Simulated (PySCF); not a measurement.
# C3H7NSi2: results and run times by method

C3H7NSi2 (SMILES [H]N=C[SiH2]C#C[SiH3]) has 13 atoms, and is taken here as neutral and with spin multiplicity 1. An NMR calculation at the PBE0/pcSseg-1 level (151 basis functions) took 25 s in PySCF, on 1 thread of an Arm Neoverse N1.

Neighbour distances include: Si–C 1.84 to 1.90 Å, C–N 1.27 Å, C–C 1.22 Å, Si–H 1.49 Å. NMR calculations, computed with PySCF 2.14.0 (with in-house routines). Settings: pcSseg-1 (151 functions); density fitting. Each run used 1 thread of an Arm Neoverse N1.

| Method | Mean C shielding (ppm) | Mean H shielding (ppm) | HOMO–LUMO gap (eV) | Wall time |
| --- | --- | --- | --- | --- |
| LC-ωPBE | 44.4 | 25.14 | 11.23 | 41 s |
| PBE0 | 45.0 | 24.95 | 6.22 | 25 s |
| WP04 | 37.6 | 25.89 | 5.32 | 25 s |

Times are wall-clock times, each measured once on a shared host, where other jobs can slow it. Results belong to these settings; their convergence is not shown here.
